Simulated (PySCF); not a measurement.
# What revPBE and PBE0 cost for C5H8BCl

C5H8BCl (SMILES C=CBC=C(C)Cl) has 15 atoms, and is taken here as neutral and with spin multiplicity 1. An NMR calculation at the PBE0/6-311G** level (182 basis functions) finished in 38 s in PySCF, on 1 thread of an Intel Xeon Platinum 8259CL (Cascade Lake). Every run below took under a minute.

Neighbour distances include: C–Cl 1.74 Å, C–C 1.33 to 1.49 Å, B–C 1.55 Å, C–H 1.08 to 1.09 Å. NMR calculations, run with PySCF 2.14.0 (with in-house routines). Settings: density fitting. Each one ran with 1 thread of an Intel Xeon Platinum 8259CL (Cascade Lake).
- revPBE (pcSseg-1, 166 functions): 51 s; mean C shielding 55.5 ppm, mean H shielding 26.57 ppm, HOMO–LUMO gap 3.31 eV
- PBE0 (6-311G**, 182 functions): 38 s; mean C shielding 62.7 ppm, mean H shielding 26.86 ppm, HOMO–LUMO gap 5.24 eV

No ratio is drawn from the two times, since the runs differ in settings.

Times are wall-clock times, each measured once on a host shared with other jobs, which makes it rough. Results belong to these settings; their convergence is not shown here.
